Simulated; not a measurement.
# What HF and r²SCAN cost for Al2GeH5F

Al2GeH5F has 9 atoms, and is taken here as neutral and with spin multiplicity 1. A run at the r²SCAN-D4/def2-SVP level (107 basis functions) needed 2.5 s, on 2 threads of an Arm Neoverse V1.

Neighbour distances include: Al–Ge 2.45 to 2.77 Å, Al–Al 2.67 Å, Al–F 1.65 Å, Ge–H 1.64 to 1.87 Å. Single points, run with an electronic-structure code. Each one ran with 2 threads of an Arm Neoverse V1.
- r²SCAN-D4 (def2-SVP, 107 functions; no search from other starts): 2.5 s; energy −2664.12796 hartree
- HF (STO-3G, 46 functions): 0.34 s; energy −2630.62266 hartree

No ratio is drawn from the two times, since the runs differ in settings.

The r²SCAN-D4/def2-SVP run was launched with `dft run input.yaml --threads 2 --pin off --max-ram 4350MiB --events-out events.jsonl --progress --plain --runs-dir runs`.

Times are wall-clock times, each measured once on a host shared with other jobs, which makes it rough. The times of the program are those of a development build of December 2026. Unless noted, its times include a search for a lower state from other starts. The results hold for the settings shown, and need not be converged.
